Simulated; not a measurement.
Ga11Sb12H32: results and run times by method

Ga11Sb12H32 has 55 atoms, and is taken here as neutral and with spin multiplicity 2. A run at the B2GP-PLYP/def2-mTZVPP level (988 basis functions) took 2.7 min, on one NVIDIA H100 GPU and 11 threads of an AMD EPYC 7R13 (Zen 3). Every run below took under five minutes.

Neighbour distances: Ga–Sb 2.62 to 2.74 Å, Sb–H 1.71 to 1.72 Å, Ga–H 1.57 to 1.58 Å. Single points, run with an electronic-structure code. Settings: unrestricted; density fitting; core potential. Each one ran with one NVIDIA H100 GPU and 11 threads of an AMD EPYC 7R13 (Zen 3).

Method     Basis                        Energy (hartree)  Wall time  Notes
PBE-D4     def2-TZVP (1320 functions)   −24072.91776      26 s       no search from other starts; started from an earlier run
PBE0-D4    def2-TZVP (1320 functions)   −24073.51967      68 s       no search from other starts
B2GP-PLYP  def2-mTZVPP (988 functions)  −24066.14182      2.7 min    147 frozen orbitals

No ratio to PBE-D4/def2-TZVP is drawn for PBE0-D4/def2-TZVP or B2GP-PLYP/def2-mTZVPP, since the runs differ in settings.

The B2GP-PLYP/def2-mTZVPP run was launched with:
    dft run in.yaml --threads 11 --pin off --events-out ev --progress --plain --max-ram 174080MiB --backend cuda --devices 0, --max-vram 75GiB

Each time is the wall time of a single run on a host shared with other jobs, which makes it rough. The program was a development build of December 2026, and later builds may differ in speed. Unless noted, its times include a search for a lower state from other starts. The results hold for the settings shown, and need not be converged.
